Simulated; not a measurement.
# How long does r²SCAN take for C3H5Cl?

C3H5Cl has 9 atoms, and is taken here with a charge of +1 and with spin multiplicity 2. A run at the r²SCAN-D4/def2-SVP level (85 basis functions) needed 6.3 s, on 2 threads of an AMD EPYC (Zen 3). Every run below took under ten seconds.

Neighbour distances: C–Cl 1.69 Å, C–C 1.46 to 1.55 Å, C–H 1.08 to 1.09 Å. Single points, run with an electronic-structure code. Settings: unrestricted. Hardware for each run: 2 threads of an AMD EPYC (Zen 3).

| Method | Basis | Energy (hartree) | Wall time | Notes |
| --- | --- | --- | --- | --- |
| r²SCAN-D4 | def2-SVP (85 functions) | −576.80690 | 6.3 s | no search from other starts |
| HF | STO-3G (29 functions) | −569.34690 | 1.8 s |  |

No ratio is drawn from the two times, since the runs differ in settings.

The r²SCAN-D4/def2-SVP run was launched with `dft run input.yaml --threads 2 --pin off --max-ram 4350MiB --events-out events.jsonl --progress --plain --runs-dir runs`.

Times are wall-clock times, each measured once on a host shared with other jobs, which makes it rough. The program was a development build of December 2026, and later builds may differ in speed. Unless noted, its times include a search for a lower state from other starts. The results hold for the settings shown, and need not be converged.
